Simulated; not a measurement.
# InBSiO at 2 levels of theory: results, times and hardware

InBSiO (SMILES O=[Si]=[B][In]) has 4 atoms, and is taken here as neutral and with spin multiplicity 3, which need not be its ground state. A run at the r²SCAN-D4/def2-SVP level (72 basis functions) finished in 2.6 s, on 1 thread of an Intel Xeon 6975P-C (Granite Rapids). Every run below took under a minute.

Neighbour distances: In–B 2.44 Å, Si–O 1.52 Å, B–Si 1.83 Å. Single points, run with an electronic-structure code. Settings: unrestricted. Each one ran with 1 thread of an Intel Xeon 6975P-C (Granite Rapids).

| Method | Basis | Energy (hartree) | Wall time | Notes |
| --- | --- | --- | --- | --- |
| r²SCAN-D4 | def2-SVP (72 functions) | −579.42340 | 2.6 s | no search from other starts; core potential |
| HF | STO-3G (46 functions) | −6066.44133 | 17 s |  |

No ratio is drawn from the two times, since the runs differ in settings. ⟨S²⟩ of the unrestricted determinant reaches 2.36, against 2.00 for a pure spin state.

The r²SCAN-D4/def2-SVP run was launched with `dft run input.yaml --threads 1 --pin off --max-ram 2610MiB --events-out events.jsonl --progress --plain --runs-dir runs`.

Times are wall-clock times, each measured once on a shared host, where other jobs can slow it. The program was a development build of December 2026, and later builds may differ in speed. Unless noted, its times include a search for a lower state from other starts. The results hold for the settings shown, and need not be converged.
